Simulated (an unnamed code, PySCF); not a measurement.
# Timings for C2H7Ge: r²SCAN and more

C2H7Ge (SMILES C[CH][GeH3]) has 10 atoms, and is taken here as neutral and with spin multiplicity 2.

Neighbour distances: Ge–C 1.91 Å, C–C 1.48 Å, Ge–H 1.49 to 1.50 Å, C–H 1.08 to 1.10 Å. Single points, run with the unnamed code. Settings: unrestricted. Each one ran with 2 threads of an Intel Xeon at 2.5 GHz (Skylake/Cascade Lake).
- r²SCAN-D4 (def2-SVP, 95 functions; no search from other starts): 4.2 s; energy −2156.97863 hartree
- HF (STO-3G, 35 functions): 0.56 s; energy −2130.61313 hartree

No ratio is drawn from the two times, since the runs differ in settings.

Another geometry was used too. Neighbour distances: Ge–C 1.92 Å, C–C 1.49 Å, Ge–H 1.54 to 1.55 Å, C–H 1.10 to 1.11 Å. Single point, computed with PySCF 2.14.0 (with in-house routines). Settings: def2-TZVP (152 functions); unrestricted; density fitting; M06-2X. Result: energy −2157.33282 hartree, dipole 0.87 D.

The r²SCAN-D4/def2-SVP run was launched with `dft run input.yaml --threads 2 --pin off --max-ram 4350MiB --events-out events.jsonl --progress --plain --runs-dir runs`.

Each time is the wall time of a single run on a host shared with other jobs, which makes it rough. The times of the unnamed code are those of a development build of December 2026. Unless noted, its times include a search for a lower state from other starts. Results belong to these settings; their convergence is not shown here.
